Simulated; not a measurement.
CH5BFGe at 4 levels of theory: results, times and hardware

CH5BFGe (SMILES C[B](F)[GeH2]) has 9 atoms, and is taken here as neutral and with spin multiplicity 2. A run at the CCSD(T)/def2-SVP level (99 basis functions) finished in 17 s, on 2 threads of an Intel Xeon 6975P-C (Granite Rapids). Every run below took under a minute.

Neighbour distances include: B–Ge 2.05 Å, B–F 1.34 Å, B–C 1.57 Å, Ge–H 1.55 Å. Single points, run with an electronic-structure code. Settings: unrestricted. Each run used 2 threads of an Intel Xeon 6975P-C (Granite Rapids).

Method   Basis                       Energy (hartree)  Correlation energy (hartree)  Dipole (D)  Wall time  Notes
PBE0     def2-TZVPD (213 functions)  −2242.45297       –                             1.16        5.7 s      also forces
MP2      def2-TZVPP (211 functions)  −2241.12995       −0.76221                      –           3.9 s      12 frozen orbitals
CCSD(T)  def2-SVP (99 functions)     −2240.58372       −0.67651                      –           17 s       12 frozen orbitals

No ratio to PBE0/def2-TZVPD is drawn for MP2/def2-TZVPP or CCSD(T)/def2-SVP, since the runs differ in settings.

Another geometry was used too. Neighbour distances include: B–Ge 2.01 Å, B–F 1.33 Å, B–C 1.57 Å, Ge–H 1.53 Å. Single point, run with an electronic-structure code. Settings: def2-SVP (99 functions); unrestricted; no search from other starts. r²SCAN-D4 took 1.4 s on 2 threads of an Intel Xeon 6975P-C (Granite Rapids). Result: energy −2242.34622 hartree.

The CCSD(T)/def2-SVP run was launched with:
    dft run input.yaml --threads 2 --pin off --max-ram 4350MiB --events-out events.jsonl --progress --plain --runs-dir runs

Each time is the wall time of a single run on a host shared with other jobs, which makes it rough. The times of the program are those of a development build of December 2026. Unless noted, its times include a search for a lower state from other starts. Results belong to these settings; their convergence is not shown here.
